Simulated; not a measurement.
# The cost of calculations on CuSi2H3Cl

CuSi2H3Cl (SMILES Cl[SiH2][SiH+][Cu]) has 7 atoms, and is taken here with a charge of +1 and with spin multiplicity 1. A run at the r²SCAN-D4/def2-SVP level (100 basis functions) finished in 1.8 s, on 1 thread of an Intel Xeon 6975P-C (Granite Rapids). Every run below took under ten seconds.

Neighbour distances: Cu–Si 2.29 Å, Si–Cl 2.01 Å, Si–Si 2.40 Å, Si–H 1.46 to 1.49 Å. Single points, computed with an electronic-structure code. Each one ran with 1 thread of an Intel Xeon 6975P-C (Granite Rapids).

| Method | Basis | Energy (hartree) | HOMO–LUMO gap (eV) | Wall time | Notes |
| --- | --- | --- | --- | --- | --- |
| r²SCAN-D4 | def2-SVP (100 functions) | −2680.59246 | 2.00 | 1.8 s | no search from other starts |
| HF | STO-3G (48 functions) | −2647.66858 | – | 2.3 s |  |

No cost ratio is given, since the runs differ in settings.

The r²SCAN-D4/def2-SVP run was launched with `dft run input.yaml --threads 1 --pin off --max-ram 2610MiB --events-out events.jsonl --progress --plain --runs-dir runs`.

Each time is the wall time of a single run on a shared host, where other jobs can slow it. The program was a development build of December 2026, and later builds may differ in speed. Unless noted, its times include a search for a lower state from other starts. Results belong to these settings; their convergence is not shown here.
